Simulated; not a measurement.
# The cost of calculations on HfBr2Cl2

HfBr2Cl2 has 5 atoms, and is taken here with a charge of +1 and with spin multiplicity 2. A run at the RPA@HF/def2-TZVP level (210 basis functions) took 15 s, on 4 threads of an Arm Neoverse V1.

Neighbour distances: Hf–Br 2.47 Å, Hf–Cl 2.31 Å. Single points, run with an electronic-structure code. Settings: def2-TZVP (210 functions); unrestricted; core potential. Each run used 4 threads of an Arm Neoverse V1.

| Method | Energy (hartree) | Correlation energy (hartree) | Wall time | Notes |
| --- | --- | --- | --- | --- |
| B2GP-PLYP | −6115.15449 | – | 2.2 min | 28 frozen orbitals; also forces |
| RPA@HF | −6112.97468 | −1.69123 | 15 s | no frozen orbitals; no search from other starts |

No cost ratio is given, since the runs differ in settings.

Another geometry was used too. Neighbour distances: Hf–Br 2.47 Å, Hf–Cl 2.32 Å. Single point, run with an electronic-structure code. Settings: def2-TZVPD (249 functions); unrestricted; core potential. PBE0 took 3.8 min on 2 threads of an Arm Neoverse V2. Result: energy −6115.78184 hartree.

The RPA@HF/def2-TZVP run was launched with `dft run in.yaml --threads 4 --pin off --events-out ev --progress --plain --max-ram 11315MiB`.

Each time is the wall time of a single run on a host shared with other jobs, which makes it rough. The times of the program are those of a development build of December 2026. Unless noted, its times include a search for a lower state from other starts. Results belong to these settings; their convergence is not shown here.
